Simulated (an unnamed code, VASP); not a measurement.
# How long does HSE06 take for Ga8N8H2?

The system is a slab of composition Ga8N8H2. A run at the HSE06 level (18 atoms, 4×2×1 k mesh) took 81 s in the unnamed code, on 8 threads of an Intel Xeon Platinum 8175M (Skylake).

Cell: 18 atoms, edges of 3.189, 5.185 and 25.206 Å, angles of 90°. Single point with forces, computed with the unnamed code. Settings: plane waves to 420 eV with PAW; a 4×2×1 k mesh; no spin polarisation. HSE06 took 81 s on 8 threads of an Intel Xeon Platinum 8175M (Skylake). Result: gap 2.93 eV, largest force 0.433 eV/Å.

The cell is the same as above. Single point with forces and stress, run with VASP 6.6.1. Settings: plane waves to 520 eV with PAW (Ga_d, H, N); a 4×2×1 k mesh; no spin polarisation. PBE result: gap 1.75 eV, largest force 0.181 eV/Å.

The HSE06 run was launched with `dft run input.yaml --threads 8 --pin off --max-ram 12288MiB --backend cpu --events-out ev --progress --plain --runs-dir out`.

Times are wall-clock times, each measured once on a shared host, where other jobs can slow it. The times of the unnamed code are those of a development build of December 2026. Gaps lie between the cell's highest filled and lowest empty level on the k mesh. Results belong to these settings; their convergence is not shown here.
